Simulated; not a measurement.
# Timings for SiHO2F2: LDA, CCSD(T) and more

SiHO2F2 (SMILES [O][Si](O)(F)F) has 6 atoms, and is taken here as neutral and with spin multiplicity 2. A run at the CCSD(T)/def2-TZVPP level (180 basis functions) took 2.4 min, on 4 threads of an Intel Xeon Platinum 8488C (Sapphire Rapids). Every run below took under five minutes.

Neighbour distances: Si–F 1.57 Å, Si–O 1.61 to 1.65 Å, O–H 0.96 Å. Single points, computed with an electronic-structure code. Settings: unrestricted. Each one ran with 4 threads of an Intel Xeon Platinum 8488C (Sapphire Rapids).

| Method | Basis | Energy (hartree) | Correlation energy (hartree) | Dipole (D) | Wall time | Notes |
| --- | --- | --- | --- | --- | --- | --- |
| LDA | def2-TZVPP (180 functions) | −637.05998 | – | – | 1.8 s |  |
| BLYP-D4 | def2-TZVPP (180 functions) | −640.53269 | – | – | 3.0 s |  |
| B97M-V | def2-TZVPP (180 functions) | −640.36672 | – | – | 14 s |  |
| r²SCAN-D4 | def2-TZVPP (180 functions) | −640.38529 | – | 2.14 | 7.5 s | also forces |
| BHLYP-D4 | def2-TZVPP (180 functions) | −640.43207 | – | – | 8.5 s |  |
| HSE06-D4 | def2-TZVPP (180 functions) | −640.06685 | – | – | 7.5 s |  |
| PBE0-D4 | def2-TZVPP (180 functions) | −640.08772 | – | – | 7.5 s |  |
| PBE-QIDH | def2-TZVPP (180 functions) | −639.96218 | – | – | 7.5 s | 9 frozen orbitals |
| MP2 | def2-QZVPP (328 functions) | −639.64296 | −1.12111 | – | 30 s | 9 frozen orbitals |
| RPA@PBE | def2-TZVPP (180 functions) | −639.99600 | −1.58524 | – | 8.0 s | 9 frozen orbitals |
| CCSD(T) | def2-TZVPP (180 functions) | −639.56736 | −1.07240 | – | 2.4 min | 9 frozen orbitals |

No ratio to LDA/def2-TZVPP is drawn for the higher levels, because of different settings or searches for a lower state.

The CCSD(T)/def2-TZVPP run was launched with `dft run in.yaml --threads 4 --pin off --events-out ev --progress --plain --max-ram 10444MiB`.

Times are wall-clock times, each measured once on a shared host, where other jobs can slow it. The program was a development build of December 2026, and later builds may differ in speed. Unless noted, its times include a search for a lower state from other starts. Results belong to these settings; their convergence is not shown here.
